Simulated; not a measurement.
# What HF and r²SCAN cost for C6H6BN

C6H6BN (SMILES Bc1ccn(C#C)c1) has 14 atoms, and is taken here as neutral and with spin multiplicity 1. A run at the r²SCAN-D4/def2-SVP level (142 basis functions) finished in 1.6 s, on 2 threads of an Intel Xeon 6975P-C (Granite Rapids).

Neighbour distances include: C–N 1.34 to 1.38 Å, C–C 1.20 to 1.43 Å, B–C 1.52 Å, C–H 1.05 to 1.07 Å. Single points, computed with an electronic-structure code. Each run used 2 threads of an Intel Xeon 6975P-C (Granite Rapids).
- r²SCAN-D4 (def2-SVP, 142 functions; no search from other starts): 1.6 s; energy −311.32249 hartree, HOMO–LUMO gap 3.89 eV
- HF (STO-3G, 46 functions): 0.20 s; energy −305.89961 hartree

No ratio is drawn from the two times, since the runs differ in settings.

The r²SCAN-D4/def2-SVP run was launched with `dft run input.yaml --threads 2 --pin off --max-ram 5220MiB --events-out events.jsonl --progress --plain --runs-dir runs`.

Times are wall-clock times, each measured once on a host shared with other jobs, which makes it rough. The times of the program are those of a development build of December 2026. Unless noted, its times include a search for a lower state from other starts. Results belong to these settings; their convergence is not shown here.
